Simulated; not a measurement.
# InBSi2H3F at 2 levels of theory: results, times and hardware

InBSi2H3F has 8 atoms, and is taken here as neutral and with spin multiplicity 1. A run at the r²SCAN-D4/def2-SVP level (105 basis functions) finished in 2.6 s, on 2 threads of an Intel Xeon Platinum 8375C (Ice Lake). Every run below took under ten seconds.

Neighbour distances include: In–Si 2.93 to 3.03 Å, In–F 2.20 Å, In–B 2.50 Å, Si–Si 2.24 Å. Single points, computed with an electronic-structure code. Hardware for each run: 2 threads of an Intel Xeon Platinum 8375C (Ice Lake).

| Method | Basis | Energy (hartree) | HOMO–LUMO gap (eV) | Wall time | Notes |
| --- | --- | --- | --- | --- | --- |
| r²SCAN-D4 | def2-SVP (105 functions) | −895.18293 | 0.67 | 2.6 s | no search from other starts; core potential |
| HF | STO-3G (58 functions) | −6378.00255 | – | 1.8 s |  |

No ratio is drawn from the two times, since the runs differ in settings.

The r²SCAN-D4/def2-SVP run was launched with `dft run input.yaml --threads 2 --pin off --max-ram 4350MiB --events-out events.jsonl --progress --plain --runs-dir runs`.

Each time is the wall time of a single run on a host shared with other jobs, which makes it rough. The program was a development build of December 2026, and later builds may differ in speed. Unless noted, its times include a search for a lower state from other starts. Results belong to these settings; their convergence is not shown here.
